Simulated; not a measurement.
# How long does r²SCAN take for C3H3FLiNa?

C3H3FLiNa has 9 atoms, and is taken here as neutral and with spin multiplicity 1. A run at the r²SCAN-D4/def2-SVP level (95 basis functions) took 1.8 s, on 2 threads of an Arm Neoverse V2.

Neighbour distances include: Na–F 1.87 Å, Na–C 2.38 to 2.52 Å, Na–Li 2.59 Å, C–C 1.31 to 1.56 Å. Single points, run with an electronic-structure code. Hardware for each run: 2 threads of an Arm Neoverse V2.

| Method | Basis | Energy (hartree) | Wall time | Notes |
| --- | --- | --- | --- | --- |
| r²SCAN-D4 | def2-SVP (95 functions) | −385.42052 | 1.8 s | no search from other starts |
| HF | STO-3G (37 functions) | −379.18559 | 0.14 s |  |

No cost ratio is given, since the runs differ in settings.

The r²SCAN-D4/def2-SVP run was launched with `dft run input.yaml --threads 2 --pin off --max-ram 4350MiB --events-out events.jsonl --progress --plain --runs-dir runs`.

Each time is the wall time of a single run on a shared host, where other jobs can slow it. The times of the program are those of a development build of December 2026. Unless noted, its times include a search for a lower state from other starts. The results hold for the settings shown, and need not be converged.
